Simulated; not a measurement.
# How long does CCSD(T) take for NbO2Cl2?

NbO2Cl2 has 5 atoms, and is taken here with a charge of −1 and with spin multiplicity 1. A run at the CCSD(T)/def2-SVPD level (134 basis functions) took 23 s, on 4 threads of an Arm Neoverse V1, building on an earlier run. Every run below took under a minute.

Neighbour distances: Nb–Cl 2.41 Å, Nb–O 1.73 Å. Single points, run with an electronic-structure code. Settings: no search from other starts; core potential; started from an earlier run. Hardware for each run: 4 threads of an Arm Neoverse V1.

| Method | Basis | Energy (hartree) | Correlation energy (hartree) | HOMO–LUMO gap (eV) | Wall time | Notes |
| --- | --- | --- | --- | --- | --- | --- |
| BLYP-D4 | def2-TZVPD (212 functions) | −1128.28068 | – | 4.06 | 2.7 s |  |
| PBE-D4 | def2-TZVPD (212 functions) | −1127.81011 | – | 4.08 | 2.4 s |  |
| r²SCAN-D4 | def2-TZVPD (212 functions) | −1128.20513 | – | 4.53 | 4.9 s |  |
| HSE06-D4 | def2-TZVPD (212 functions) | −1127.79602 | – | 5.62 | 3.5 s |  |
| LC-ωPBE | def2-TZVPD (212 functions) | −1127.94799 | – | 10.72 | 2.9 s |  |
| r²SCAN0-D4 | def2-TZVPD (212 functions) | −1128.10613 | – | 6.72 | 6.0 s |  |
| PBE-QIDH | def2-TZVPD (212 functions) | −1127.55336 | – | – | 6.5 s | 12 frozen orbitals |
| MP2 | def2-TZVPD (212 functions) | −1126.80244 | −1.30707 | – | 3.1 s | 12 frozen orbitals |
| RPA@PBE | def2-TZVPD (212 functions) | −1127.30771 | −1.89773 | – | 5.5 s | 12 frozen orbitals |
| CCSD(T) | def2-SVPD (134 functions) | −1126.09574 | −1.09260 | – | 23 s | 12 frozen orbitals |

No ratio to PBE-D4/def2-TZVPD is drawn for the higher levels, because of different settings or a start from an earlier run.

The CCSD(T)/def2-SVPD run was launched with `dft run in.yaml --threads 4 --pin off --events-out ev --progress --plain --max-ram 3916MiB`.

Each time is the wall time of a single run on a host shared with other jobs, which makes it rough. The times of the program are those of a development build of December 2026. The results hold for the settings shown, and need not be converged.
